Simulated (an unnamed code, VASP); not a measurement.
# The cost of calculations on MgAg

The system is a crystal of composition MgAg. A run at the HSE06 level (2 atoms, 6×6×6 k mesh) needed 4.8 min in VASP, with 1 MPI rank on an Intel Xeon 6975P-C (Granite Rapids).

Cell: 2 atoms, space group Pm-3m, edges of 3.281 Å, angles of 90°, 17.66 Å³ per atom. Single points, computed with VASP 6.6.1. Settings: plane waves to 520 eV with PAW (Ag, Mg); no spin polarisation.

| Method | k mesh | Gap (eV) | Pressure (GPa) | Wall time | Hardware | Notes |
| --- | --- | --- | --- | --- | --- | --- |
| PBEsol | 12×12×12 | none | 0.1 | 17 s | 1 MPI rank, Intel Xeon Platinum 8259CL (Cascade Lake) | also fields on a grid |
| r²SCAN | 12×12×12 | none | 1.2 | 89 s | 1 MPI rank, Intel Xeon Platinum 8259CL (Cascade Lake) | also fields on a grid |
| HSE06 | 6×6×6 | none | 3.0 | 4.8 min | 1 MPI rank, Intel Xeon 6975P-C (Granite Rapids) | PRECFOCK = Fast |

No ratio to PBEsol is drawn for r²SCAN or HSE06, since the runs differ in hardware or settings. The time of HSE06 includes a first step with PBE, which took 3.0 s.

Starting cell: 2 atoms, space group Pm-3m, edges of 3.311 Å, angles of 90°, 18.16 Å³ per atom. Relaxations of cell and atoms, run with the unnamed code. Settings: a 12×12×12 k mesh; no spin polarisation.

| Method | Basis | Relaxed volume (Å³/atom) | Gap (eV) |
| --- | --- | --- | --- |
| PBE | PAW, 420 eV | 18.58 | none |
| r²SCAN | PAW, 500 eV | 18.05 | none |

Each step of the HSE06 run was launched with `mpirun -np 1 vasp_std > vasp.out`.

Times are wall-clock times, each measured once on a shared host, where other jobs can slow it. The results hold for the settings shown, and need not be converged.
